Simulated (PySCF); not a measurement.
# What PBE and CCSD(T) cost for Si3H8F2

Si3H8F2 has 13 atoms, and is taken here as neutral and with spin multiplicity 1. A run at the CCSD(T)/def2-TZVP level (221 basis functions) finished in 9.0 min in PySCF, on 2 threads of an Intel Xeon 6975P-C (Granite Rapids). Every run below took under ten minutes.

Neighbour distances: Si–Si 2.34 to 2.57 Å, Si–F 1.59 to 1.93 Å, Si–H 1.47 to 1.50 Å. No bond of normal length joins Si3H7F2 and H, which come within 1.16 Å. The geometry comes from a search for a transition state. Single points, computed with PySCF 2.14.0. Settings: density fitting.

| Method | Basis | Energy (hartree) | Correlation energy (hartree) | HOMO–LUMO gap (eV) | Dipole (D) | Wall time | Hardware | Notes |
| --- | --- | --- | --- | --- | --- | --- | --- | --- |
| PBE-D4 | def2-TZVPP (300 functions) | −1072.45396 | – | 5.04 | 1.86 | 15 s | 8 threads, Intel Xeon Platinum 8488C (Sapphire Rapids) |  |
| SVWN5 | def2-TZVPP (300 functions) | −1068.30645 | – | 4.96 | 1.99 | 8.1 s | 8 threads, Intel Xeon Platinum 8488C (Sapphire Rapids) |  |
| r²SCAN-D4 | def2-TZVPP (300 functions) | −1072.93401 | – | 5.52 | 1.93 | 30 s | 8 threads, Intel Xeon Platinum 8488C (Sapphire Rapids) |  |
| B3LYP-D4 | def2-TZVPP (300 functions) | −1073.17907 | – | 6.66 | 2.06 | 17 s | 8 threads, Intel Xeon Platinum 8488C (Sapphire Rapids) |  |
| PBE0-D4 | def2-TZVPP (300 functions) | −1072.53785 | – | 7.03 | 2.06 | 19 s | 8 threads, Intel Xeon Platinum 8488C (Sapphire Rapids) |  |
| ωB97M-V | def2-TZVPP (300 functions) | −1072.95066 | – | 10.87 | 2.01 | 56 s | 8 threads, Intel Xeon Platinum 8488C (Sapphire Rapids) |  |
| B2PLYP | def2-TZVPP (300 functions) | −1072.61071 | – | – | – | 12 s | 8 threads, Intel Xeon Platinum 8488C (Sapphire Rapids) | 17 frozen orbitals |
| MP2 | def2-TZVPP (300 functions) | −1071.35350 | −0.93006 | – | – | 4.8 s | 8 threads, Intel Xeon Platinum 8488C (Sapphire Rapids) | 17 frozen orbitals |
| CCSD(T) | def2-SVP (122 functions) | −1070.64228 | −0.79801 | – | – | 93 s | 8 threads, Intel Xeon Platinum 8488C (Sapphire Rapids) | 17 frozen orbitals |
| CCSD(T) | def2-TZVP (221 functions) | −1071.41540 | −0.99483 | – | – | 9.0 min | 2 threads, Intel Xeon 6975P-C (Granite Rapids) | 17 frozen orbitals |

On like hardware and at like settings, r²SCAN-D4/def2-TZVPP took about 2.0 times as long as PBE-D4/def2-TZVPP, ωB97M-V/def2-TZVPP about 3.6 times and B2PLYP/def2-TZVPP about 0.78 times. A ratio under one can come from fewer iterations or a quieter host. No ratio to PBE-D4/def2-TZVPP is drawn for MP2/def2-TZVPP, CCSD(T)/def2-SVP or CCSD(T)/def2-TZVP, because of different hardware or settings or possibly different loads on the hosts.

The CCSD(T)/def2-TZVP run was launched with `python input.py`.

Each time is the wall time of a single run on a shared host, where other jobs can slow it. The results hold for the settings shown, and need not be converged.
